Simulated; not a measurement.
# What HF and r²SCAN cost for BSi2H3

BSi2H3 (SMILES [SiH]B=[SiH2]) has 6 atoms, and is taken here as neutral and with spin multiplicity 3, which need not be its ground state. A run at the r²SCAN-D4/def2-SVP level (65 basis functions) took 17 s, on 1 thread of an Intel Xeon at 2.5 GHz (Skylake/Cascade Lake). Every run below took under a minute.

Neighbour distances: B–Si 1.83 to 1.84 Å, Si–H 1.48 Å. Single points, run with an electronic-structure code. Settings: unrestricted. Each one ran with 1 thread of an Intel Xeon at 2.5 GHz (Skylake/Cascade Lake).

| Method | Basis | Energy (hartree) | Wall time | Notes |
| --- | --- | --- | --- | --- |
| r²SCAN-D4 | def2-SVP (65 functions) | −605.19132 | 17 s | no search from other starts |
| HF | STO-3G (26 functions) | −597.09421 | 4.6 s |  |

No ratio is drawn from the two times, since the runs differ in settings. ⟨S²⟩ of the unrestricted determinant reaches 2.49, against 2.00 for a pure spin state. A busy host probably lengthened the runs of r²SCAN-D4/def2-SVP and HF/STO-3G.

The r²SCAN-D4/def2-SVP run was launched with `dft run input.yaml --threads 1 --pin off --max-ram 2610MiB --events-out events.jsonl --progress --plain --runs-dir runs`.

Each time is the wall time of a single run on a host shared with other jobs, which makes it rough. The times of the program are those of a development build of December 2026. Unless noted, its times include a search for a lower state from other starts. Results belong to these settings; their convergence is not shown here.
